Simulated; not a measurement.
# How long does PBE-QIDH take for C6H10GeO6?

C6H10GeO6 has 23 atoms, and is taken here with a charge of +1 and with spin multiplicity 2. A run at the PBE-QIDH/def2-TZVP level (480 basis functions) took 5.5 s, on one NVIDIA H100 GPU and 2 threads of an AMD EPYC 7R13 (Zen 3), building on an earlier run. Every run below took under ten seconds.

Neighbour distances include: Ge–O 1.85 Å, C–O 1.23 to 1.34 Å, C–C 1.50 to 1.51 Å, Ge–H 1.52 Å. Single points, computed with an electronic-structure code. Settings: def2-TZVP (480 functions); unrestricted; no search from other starts; density fitting. Each one ran with one NVIDIA H100 GPU and 2 threads of an AMD EPYC 7R13 (Zen 3).

| Method | Energy (hartree) | Wall time | Notes |
| --- | --- | --- | --- |
| PBE-D4 | −2762.04713 | 3.3 s | started from an earlier run |
| PBE0-D4 | −2762.06955 | 4.9 s |  |
| PBE-QIDH | −2761.58631 | 5.5 s | 21 frozen orbitals; started from an earlier run |

No ratio to PBE-D4 is drawn for PBE0-D4 or PBE-QIDH, because of different settings or a start from an earlier run.

The PBE-QIDH run was launched with `dft run in.yaml --threads 2 --pin off --events-out ev --progress --plain --max-ram 22528MiB --backend cuda --devices 0, --max-vram 18GiB`.

Times are wall-clock times, each measured once on a host shared with other jobs, which makes it rough. Other jobs may have used the GPU too. The times of the program are those of a development build of December 2026. Results belong to these settings; their convergence is not shown here.
